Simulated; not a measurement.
# SiH3Se at 6 levels of theory: results, times and hardware

SiH3Se has 5 atoms, and is taken here with a charge of +1 and with spin multiplicity 1. A run at the CCSD(T)/def2-TZVPP level (132 basis functions) finished in 11 s, on 2 threads of an Arm Neoverse V1.

Neighbour distances: Si–Se 2.01 Å, Si–H 1.48 Å, H–H 0.77 Å. No bond of normal length joins SiHSe and H2, which come within 2.13 Å. Single points, run with an electronic-structure code. Settings: def2-TZVPP (132 functions). Hardware for each run: 2 threads of an Arm Neoverse V1.

| Method | Energy (hartree) | Correlation energy (hartree) | HOMO–LUMO gap (eV) | Wall time | Notes |
| --- | --- | --- | --- | --- | --- |
| PBE-D4 | −2691.99967 | – | – | 1.0 s |  |
| r²SCAN-D4 | −2692.46606 | – | – | 2.5 s |  |
| B3LYP-D4 | −2692.57016 | – | – | 1.4 s |  |
| PBE0-D4 | −2692.09650 | – | 5.09 | 1.5 s |  |
| ωB97M-V | −2692.33717 | – | – | 5.5 s |  |
| CCSD(T) | −2690.62157 | −0.43121 | – | 11 s | 14 frozen orbitals |

With matching settings and hardware, r²SCAN-D4 took about 2.5 times as long as PBE-D4, ωB97M-V about 5.5 times and CCSD(T) about 11 times.

The CCSD(T) run was launched with `dft run in.yaml --threads 2 --pin off --events-out ev --progress --plain --max-ram 4352MiB`.

Each time is the wall time of a single run on a host shared with other jobs, which makes it rough. The program was a development build of December 2026, and later builds may differ in speed. Unless noted, its times include a search for a lower state from other starts. The results hold for the settings shown, and need not be converged.
